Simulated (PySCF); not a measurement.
# C7H8P2: results and run times by method

C7H8P2 (SMILES [H]P=PCc1ccccc1) has 17 atoms, and is taken here as neutral and with spin multiplicity 1. An NMR calculation at the PBE0/pcSseg-1 level (207 basis functions) finished in 35 s in PySCF, on 1 thread of an Arm Neoverse V1.

Neighbour distances include: P–P 2.03 Å, C–P 1.88 Å, C–C 1.39 to 1.50 Å, P–H 1.43 Å. NMR calculations, run with PySCF 2.14.0 (with in-house routines). Settings: pcSseg-1 (207 functions); density fitting. Hardware for each run: 1 thread of an Arm Neoverse V1.
- CAM-B3LYP: 46 s; mean C shielding 55.2 ppm, mean H shielding 24.48 ppm, HOMO–LUMO gap 6.52 eV
- PBE0 (continuum solvent, chloroform): 35 s; mean C shielding 59.9 ppm, mean H shielding 24.20 ppm, HOMO–LUMO gap 4.27 eV

No ratio is drawn from the two times, since the runs differ in settings.

Times are wall-clock times, each measured once on a host shared with other jobs, which makes it rough. The results hold for the settings shown, and need not be converged.
